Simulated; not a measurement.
# Timings for Li32BeH32: PBEsol and r²SCAN

The system is a supercell of composition Li32BeH32 with a charge of +2 per cell. A run at the r²SCAN level (65 atoms, 1×1×1 shifted k mesh) needed 11 s, on 7 threads of an Arm Neoverse V2.

Starting cell: 65 atoms, edges of 7.960 Å, angles of 90°, 7.76 Å³ per atom. Relaxation of the atoms, computed with an electronic-structure code. Further output: populations. Settings: plane waves to 420 eV with PAW; a 1×1×1 shifted k mesh; no spin polarisation; symmetry off. PBEsol took 21 s on 7 threads of an Arm Neoverse V2. Result: gap 4.21 eV.

Cell: 65 atoms, edges of 7.960 Å, angles of 90°, 7.76 Å³ per atom. Its atoms' positions may differ from those above. Single point with forces, populations and analysis of states, computed with an electronic-structure code. Settings: plane waves to 500 eV with PAW; a 1×1×1 shifted k mesh; no spin polarisation; symmetry off. r²SCAN took 11 s on 7 threads of an Arm Neoverse V2. Result: gap 4.96 eV, largest force 0.142 eV/Å.

The r²SCAN run was launched with `dft run in.yaml --threads 7 --pin off --max-ram 13300MiB --runs-dir r --events-out ev --progress --plain`.

Times are wall-clock times, each measured once on a shared host, where other jobs can slow it. The program was a development build of December 2026, and later builds may differ in speed. Gaps lie between the cell's highest filled and lowest empty level on the k mesh. The 1×1×1 mesh is coarse, and a denser one would cost more. Results belong to these settings; their convergence is not shown here.
